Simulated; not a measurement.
Timings for LiBH2SeO2: HF and r²SCAN

LiBH2SeO2 has 7 atoms, and is taken here as neutral and with spin multiplicity 1. A run at the r²SCAN-D4/def2-SVP level (93 basis functions) took 1.8 s, on 1 thread of an Intel Xeon Platinum 8488C (Sapphire Rapids). Every run below took under ten seconds.

Neighbour distances include: Li–Se 2.31 Å, B–O 1.19 to 1.32 Å, Li–O 1.90 Å, Se–H 1.39 Å. Single points, run with an electronic-structure code. Each run used 1 thread of an Intel Xeon Platinum 8488C (Sapphire Rapids).

Method     Basis                    Energy (hartree)  Wall time  Notes
r²SCAN-D4  def2-SVP (93 functions)  −2585.17434       1.8 s      no search from other starts
HF         STO-3G (40 functions)    −2554.26836       0.28 s

No ratio is drawn from the two times, since the runs differ in settings.

The r²SCAN-D4/def2-SVP run was launched with:
    dft run input.yaml --threads 1 --pin off --max-ram 2610MiB --events-out events.jsonl --progress --plain --runs-dir runs

Each time is the wall time of a single run on a host shared with other jobs, which makes it rough. The program was a development build of December 2026, and later builds may differ in speed. Unless noted, its times include a search for a lower state from other starts. The results hold for the settings shown, and need not be converged.
